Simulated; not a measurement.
# Timings for Hf4: PBE, CCSD(T) and more

Hf4 has 4 atoms, and is taken here as neutral and with spin multiplicity 1. A run at the CCSD(T)/def2-TZVP level (160 basis functions) needed 2.8 min, on 4 threads of an Arm Neoverse V1, building on an earlier run. Every run below took under five minutes.

Neighbour distances: Hf–Hf 2.79 Å. Single points, computed with an electronic-structure code. Settings: def2-TZVP (160 functions); no search from other starts; core potential; started from an earlier run. Hardware for each run: 4 threads of an Arm Neoverse V1.

| Method | Energy (hartree) | Correlation energy (hartree) | HOMO–LUMO gap (eV) | Wall time | Notes |
| --- | --- | --- | --- | --- | --- |
| LDA | −191.42175 | – | 0.36 | 1.6 s |  |
| PBE-D4 | −191.92868 | – | 0.41 | 3.0 s |  |
| r²SCAN-D4 | −191.86659 | – | 0.66 | 8.5 s |  |
| PBE0-D4 | −191.73594 | – | 1.80 | 6.0 s | also forces |
| r²SCANh-D4 | −191.78438 | – | 1.18 | 8.5 s |  |
| ωB97X-V | −191.57787 | – | 5.26 | 61 s |  |
| PBE-QIDH | −191.37992 | – | – | 9.0 s | no frozen orbitals |
| RPA@PBE | −191.17265 | −1.80599 | – | 17 s | no frozen orbitals |
| CCSD(T) | −190.78958 | −1.31309 | – | 2.8 min | no frozen orbitals |

No ratio to PBE-D4 is drawn for the higher levels, because of different settings or a start from an earlier run. The T1 diagnostic reaches 0.056, so coupled cluster is less dependable here than usual.

The CCSD(T) run was launched with `dft run in.yaml --threads 4 --pin off --events-out ev --progress --plain --max-ram 3916MiB`.

Times are wall-clock times, each measured once on a shared host, where other jobs can slow it. The program was a development build of December 2026, and later builds may differ in speed. The results hold for the settings shown, and need not be converged.
